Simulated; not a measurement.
# What r²SCAN and CCSD(T) cost for CH3FGa

CH3FGa (SMILES [CH2-][GaH][F]) has 6 atoms, and is taken here with a charge of −1 and with spin multiplicity 1. A run at the CCSD(T)/def2-SVPD level (105 basis functions) finished in 14 s, on 1 thread of an Intel Xeon Platinum 8259CL (Cascade Lake). Every run below took under a minute.

Neighbour distances: Ga–F 1.85 Å, Ga–C 1.83 Å, Ga–H 1.58 Å, C–H 1.10 Å. Single points, computed with an electronic-structure code. Each run used 1 thread of an Intel Xeon Platinum 8259CL (Cascade Lake).

| Method | Basis | Energy (hartree) | Correlation energy (hartree) | HOMO–LUMO gap (eV) | Wall time | Notes |
| --- | --- | --- | --- | --- | --- | --- |
| PBE0 | def2-TZVPD (158 functions) | −2064.30233 | – | 4.08 | 5.7 s | also forces |
| MP2 | def2-TZVPPD (182 functions) | −2063.05375 | −0.68729 | – | 6.0 s | 11 frozen orbitals |
| CCSD(T) | def2-SVPD (105 functions) | −2062.57601 | −0.61922 | – | 14 s | 11 frozen orbitals |

No ratio to PBE0/def2-TZVPD is drawn for MP2/def2-TZVPPD or CCSD(T)/def2-SVPD, since the runs differ in settings.

Another geometry was used too. Neighbour distances: Ga–F 1.84 Å, Ga–C 1.96 Å, Ga–H 1.72 Å, C–H 1.12 Å. Single point, run with an electronic-structure code. Settings: def2-SVPD (105 functions); no search from other starts. r²SCAN-D4 took 2.5 s on 1 thread of an Intel Xeon Platinum 8259CL (Cascade Lake). Result: energy −2064.20415 hartree, HOMO–LUMO gap 3.21 eV.

The highest filled level lies above zero in at least one run, where the extra charge is then held only by the finite basis.

The CCSD(T)/def2-SVPD run was launched with `dft run input.yaml --threads 1 --pin off --max-ram 2610MiB --events-out events.jsonl --progress --plain --runs-dir runs`.

Each time is the wall time of a single run on a host shared with other jobs, which makes it rough. The times of the program are those of a development build of December 2026. Unless noted, its times include a search for a lower state from other starts. Results belong to these settings; their convergence is not shown here.
